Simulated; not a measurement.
# How long does CCSDT(Q) take for BSi2H?

BSi2H has 4 atoms, and is taken here as neutral and with spin multiplicity 1. A run at the CCSDT(Q)/cc-pVTZ level (112 basis functions) needed 8.0 s, on one NVIDIA H100 GPU and 2 threads of an AMD EPYC 7R13 (Zen 3). Every run below took under a minute.

Neighbour distances: B–Si 1.75 to 1.84 Å, Si–H 1.48 Å. Single points, run with an electronic-structure code.

| Method | Basis | Energy (hartree) | Correlation energy (hartree) | Dipole (D) | Wall time | Hardware | Notes |
| --- | --- | --- | --- | --- | --- | --- | --- |
| PBE | cc-pVTZ (112 functions) | −603.95305 | – | – | 8.0 s | 1 thread, AMD EPYC 7R13 (Zen 3) | unrestricted |
| r²SCAN | cc-pVTZ (112 functions) | −604.20870 | – | 2.10 | 19 s | 1 thread, AMD EPYC 7R13 (Zen 3) | unrestricted; also forces |
| HF | cc-pVTZ (112 functions) | −602.97788 | – | – | 14 s | 1 thread, AMD EPYC 7R13 (Zen 3) | unrestricted |
| B3LYP | cc-pVTZ (112 functions) | −604.32347 | – | – | 8.0 s | 1 thread, AMD EPYC 7R13 (Zen 3) | unrestricted |
| BHLYP | cc-pVTZ (112 functions) | −604.25553 | – | – | 10 s | 1 thread, AMD EPYC 7R13 (Zen 3) | unrestricted |
| PBE0 | cc-pVTZ (112 functions) | −603.99608 | – | 1.96 | 11 s | 1 thread, AMD EPYC 7R13 (Zen 3) | unrestricted; also forces |
| B2PLYP | cc-pVTZ (112 functions) | −604.00867 | – | – | 24 s | 1 thread, AMD EPYC 7R13 (Zen 3) | 11 frozen orbitals; unrestricted |
| MP2 | cc-pVDZ (55 functions) | −603.16541 | −0.21122 | – | 4.7 s | 1 thread, Arm Neoverse V2 | 11 frozen orbitals; unrestricted; also forces |
| RPA@PBE | cc-pVTZ (112 functions) | −603.48972 | −0.57665 | – | 14 s | 1 thread, AMD EPYC 7R13 (Zen 3) | 11 frozen orbitals; unrestricted |
| MRCISD+Q(8,8) | cc-pVDZ (55 functions) | −603.24302 | – | – | 29 s | 1 thread, Arm Neoverse V2 | frozen core |
| CCSD(T) | cc-pVTZ (112 functions) | −603.31987 | −0.37131 | – | 20 s | 1 thread, AMD EPYC 7R13 (Zen 3) | 11 frozen orbitals; also forces |
| CCSDT(Q) | cc-pVTZ (112 functions) | −603.32511 | −0.37656 | – | 8.0 s | 1 × NVIDIA H100 + 2 threads, AMD EPYC 7R13 (Zen 3) | 11 frozen orbitals |

No ratio to PBE/cc-pVTZ is drawn for the higher levels, because of different hardware or settings or searches for a lower state. ⟨S²⟩ of the unrestricted determinant reaches 1.32, against 0.00 for a pure spin state. CCSDT(Q)/cc-pVTZ lies 5.24 millihartree below CCSD(T)/cc-pVTZ.

The CCSDT(Q)/cc-pVTZ run was launched with `dft run in.yaml --threads 2 --pin off --events-out ev --progress --plain --max-ram 23808MiB --backend cuda --devices 0, --max-vram 18GiB`.

Each time is the wall time of a single run on a host shared with other jobs, which makes it rough. Other jobs may have used the GPU too. The times of the program are those of a development build of December 2026. Unless noted, its times include a search for a lower state from other starts. Results belong to these settings; their convergence is not shown here.
